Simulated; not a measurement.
# What r²SCAN and CCSD(T) cost for C2H9BrGeSi

C2H9BrGeSi (SMILES C[SiH2][CH2][GeH2][Br]) has 14 atoms, and is taken here as neutral and with spin multiplicity 1. A run at the CCSD(T)/def2-SVP level (155 basis functions) took 46 s, on 4 threads of an Arm Neoverse V1. Every run below took under a minute.

Neighbour distances include: Ge–Br 2.35 Å, Ge–C 1.96 Å, Si–C 1.89 to 1.90 Å, Ge–H 1.55 Å. Single points, computed with an electronic-structure code. Each run used 4 threads of an Arm Neoverse V1.
- MP2 (def2-TZVPP, 326 functions; 25 frozen orbitals): 11 s; energy −5018.81548 hartree, correlation energy −1.01721 hartree
- CCSD(T) (def2-SVP, 155 functions; 25 frozen orbitals): 46 s; energy −5017.95898 hartree, correlation energy −0.93203 hartree

No cost ratio is given, since the runs differ in settings.

Another geometry was used too. Neighbour distances include: Ge–Br 2.28 Å, Ge–C 1.97 Å, Si–C 1.89 to 1.91 Å, Ge–H 1.51 to 1.52 Å. Single point, run with an electronic-structure code. Settings: def2-SVP (155 functions); no search from other starts. r²SCAN-D4 took 2.6 s on 4 threads of an Arm Neoverse V1. Result: energy −5021.52319 hartree.

The CCSD(T)/def2-SVP run was launched with `dft run input.yaml --threads 4 --pin off --max-ram 7830MiB --events-out events.jsonl --progress --plain --runs-dir runs`.

Each time is the wall time of a single run on a shared host, where other jobs can slow it. The program was a development build of December 2026, and later builds may differ in speed. Unless noted, its times include a search for a lower state from other starts. Results belong to these settings; their convergence is not shown here.
